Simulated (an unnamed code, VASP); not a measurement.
# RbPbCl3: results and run times by method

The system is a crystal of composition RbPbCl3. A run at the HSE06 level (5 atoms, 4×4×4 k mesh) needed 94 s in the unnamed code, on 4 threads of an Arm Neoverse N1.

Cell: 5 atoms, space group Pm-3m, edges of 5.618 Å, angles of 90°, 35.45 Å³ per atom. Single points with forces, stress and bands on a path, run with the unnamed code. Settings: a 4×4×4 k mesh; no spin polarisation. Hardware for each run: 4 threads of an Arm Neoverse N1.

| Method | Basis | Gap (eV) | Pressure (GPa) | Wall time | Notes |
| --- | --- | --- | --- | --- | --- |
| LDA | PAW, 420 eV | 1.80 | −1.4 | 2.7 s | also fields on a grid |
| PBE | PAW, 420 eV | 1.99 | 1.3 | 4.9 s |  |
| r²SCAN | PAW, 500 eV | 2.36 | 0.6 | 6.3 s | also fields on a grid |
| HSE06 | PAW, 420 eV | 2.67 | 0.9 | 94 s | also fields on a grid |
| PBE0 | PAW, 420 eV | 3.32 | 0.9 | 92 s |  |

At the same numerical settings on the same kind of machine, HSE06 took about 35 times as long as LDA. No ratio to LDA is drawn for r²SCAN or PBE0, since the runs differ in settings. From PBE to HSE06 the gap goes from 1.99 to 2.67 eV.

The cell is the same as above. Single points, run with VASP 6.6.1. Settings: a 4×4×4 k mesh; no spin polarisation.

| Method | Basis | Gap (eV) | Pressure (GPa) | Hardware | Notes |
| --- | --- | --- | --- | --- | --- |
| PBE | PAW (Cl, Pb_d, Rb_sv), 500 eV | 2.00 | 1.2 | 1 MPI rank, Intel Xeon Platinum 8488C (Sapphire Rapids) |  |
| r²SCAN | PAW (Cl, Pb_d, Rb_sv), 550 eV | 2.38 | 0.6 | 1 MPI rank, Intel Xeon Platinum 8488C (Sapphire Rapids) | also fields on a grid |
| PBE0 | PAW (Cl, Pb_d, Rb_sv), 400 eV | 3.34 | 0.8 | 4 MPI ranks, Intel Xeon Platinum 8559C (Emerald Rapids) | also fields on a grid |

Starting cell: 5 atoms, space group Pm-3m, edges of 5.647 Å, angles of 90°, 36.02 Å³ per atom. Relaxations of cell and atoms, computed with the unnamed code. Settings: a 4×4×4 k mesh; no spin polarisation. Each one ran with 4 threads of an Arm Neoverse N1.

| Method | Basis | Relaxed volume (Å³/atom) | Gap (eV) | Wall time | Notes |
| --- | --- | --- | --- | --- | --- |
| PBE-D4 | PAW, 420 eV | 36.12 | 2.07 | 4.7 s |  |
| r²SCAN+rVV10 | PAW, 500 eV | 35.45 | 2.33 | 28 s | also fields on a grid |

No ratio is drawn from the two times, since the runs differ in settings.

The HSE06 run was launched with `dft run input.yaml --threads 4 --pin off --max-ram 5529MiB --backend cpu --events-out ev --progress --plain --runs-dir out`.

Each time is the wall time of a single run on a shared host, where other jobs can slow it. The unnamed code was a development build of December 2026, and later builds may differ in speed. Gaps are read on the k mesh, which can miss the band edges. Results belong to these settings; their convergence is not shown here.
